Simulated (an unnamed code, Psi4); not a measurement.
How long does MP2 take for Be2H4O2?

Be2H4O2 has 8 atoms, and is taken here as neutral and with spin multiplicity 3, which need not be its ground state. A run at the MP2/6-311+G** level (112 basis functions) needed 11 s in Psi4, on 1 thread of an AMD EPYC 9R45 (Zen 5).

Neighbour distances: Be–O 1.58 Å, Be–Be 2.24 Å, O–H 0.95 Å, Be–H 1.35 Å. Single points, run with the unnamed code. Settings: def2-TZVP (124 functions); unrestricted; no search from other starts. Each one ran with 4 threads of an Arm Neoverse V2.

Method     Energy (hartree)  Notes
PBE-D4     −182.11608        started from an earlier run
r²SCAN-D4  −182.24957        started from an earlier run
PBE0-D4    −182.12143

No ratio to PBE-D4 is drawn for r²SCAN-D4 or PBE0-D4, because of different settings or a start from an earlier run.

Another geometry was used too. Neighbour distances: Be–O 1.58 Å, Be–Be 2.20 Å, O–H 0.95 Å, Be–H 1.29 Å. Single points, computed with Psi4 1.11. Settings: 6-311+G** (112 functions); unrestricted.

Method  Energy (hartree)  Correlation energy (hartree)  Dipole (D)  Wall time  Hardware                                             Notes
SVWN5   −180.82396        –                             0.03        34 s       1 thread, AMD EPYC 9R45 (Zen 5)
r²SCAN  −182.23379        –                             0.84        3.4 min    1 thread, Intel Xeon Platinum 8259CL (Cascade Lake)  also forces
HF      −181.25353        –                             0.07        9.9 s      1 thread, AMD EPYC 9R45 (Zen 5)                      also forces
MP2     −181.81434        −0.56081                      –           11 s       1 thread, AMD EPYC 9R45 (Zen 5)                      2 frozen orbitals

No ratio to SVWN5 is drawn for r²SCAN or MP2, since the runs differ in hardware or settings.

The MP2/6-311+G** run was launched with:
    psi4 calc.inp calc.out -n 1

Each time is the wall time of a single run on a host shared with other jobs, which makes it rough. The unnamed code was a development build of December 2026. The results hold for the settings shown, and need not be converged.
